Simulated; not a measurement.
# CH4AlO at 6 levels of theory: results, times and hardware

CH4AlO has 7 atoms, and is taken here as neutral and with spin multiplicity 2. A run at the CCSD(T)/def2-TZVPP level (160 basis functions) took 67 s, on 2 threads of an Arm Neoverse V2. Every run below took under five minutes.

Neighbour distances include: Al–O 2.07 Å, Al–C 1.91 Å, C–O 1.44 Å, Al–H 1.58 to 1.59 Å. Single points, run with an electronic-structure code. Settings: def2-TZVPP (160 functions); unrestricted. Each one ran with 2 threads of an Arm Neoverse V2.

| Method | Energy (hartree) | Correlation energy (hartree) | Wall time | Notes |
| --- | --- | --- | --- | --- |
| PBE-D4 | −357.85355 | – | 2.5 s |  |
| r²SCAN-D4 | −358.04021 | – | 5.5 s |  |
| B3LYP-D4 | −358.16114 | – | 2.9 s |  |
| PBE0-D4 | −357.88235 | – | 3.0 s |  |
| ωB97M-V | −358.05972 | – | 12 s |  |
| CCSD(T) | −357.47079 | −0.51425 | 67 s | 7 frozen orbitals |

No ratio to PBE-D4 is drawn for the higher levels, because of different settings or searches for a lower state.

The CCSD(T) run was launched with `dft run in.yaml --threads 2 --pin off --events-out ev --progress --plain --max-ram 4352MiB`.

Times are wall-clock times, each measured once on a host shared with other jobs, which makes it rough. The program was a development build of December 2026, and later builds may differ in speed. Unless noted, its times include a search for a lower state from other starts. The results hold for the settings shown, and need not be converged.
